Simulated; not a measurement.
# Timings for NaSb4: PBEsol and r²SCAN

The system is a crystal of composition NaSb4. A relaxation of cell and atoms at the r²SCAN level (5 atoms, 6×6×6 k mesh) finished in 5.8 min, on 1 thread of an Arm Neoverse V1.

Starting cell: 5 atoms, space group I4/mmm, edges of 6.748 Å, angles of 141.2°, 141.2° and 56°, 23.92 Å³ per atom. Relaxation of cell and atoms, run with an electronic-structure code. Settings: plane waves to 500 eV with PAW; a 6×6×6 k mesh; no spin polarisation. r²SCAN took 5.8 min on 1 thread of an Arm Neoverse V1. Result: relaxed volume 30.52 Å³/atom, no gap.

Starting cell: 5 atoms, space group I4/mmm, edges of 6.750 Å, angles of 141.3°, 141.3° and 55.9°, 23.87 Å³ per atom. Relaxation of cell and atoms, run with an electronic-structure code. Settings: plane waves to 420 eV with PAW; a 6×6×6 k mesh; no spin polarisation. PBEsol took 2.1 min on 1 thread of an Arm Neoverse V1. Result: relaxed volume 29.74 Å³/atom, no gap.

The r²SCAN run was launched with `dft run input.yaml --threads 1 --pin off --max-ram 2560MiB --backend cpu --events-out ev --progress --plain --runs-dir out`.

Each time is the wall time of a single run on a host shared with other jobs, which makes it rough. The program was a development build of December 2026, and later builds may differ in speed. Results belong to these settings; their convergence is not shown here.
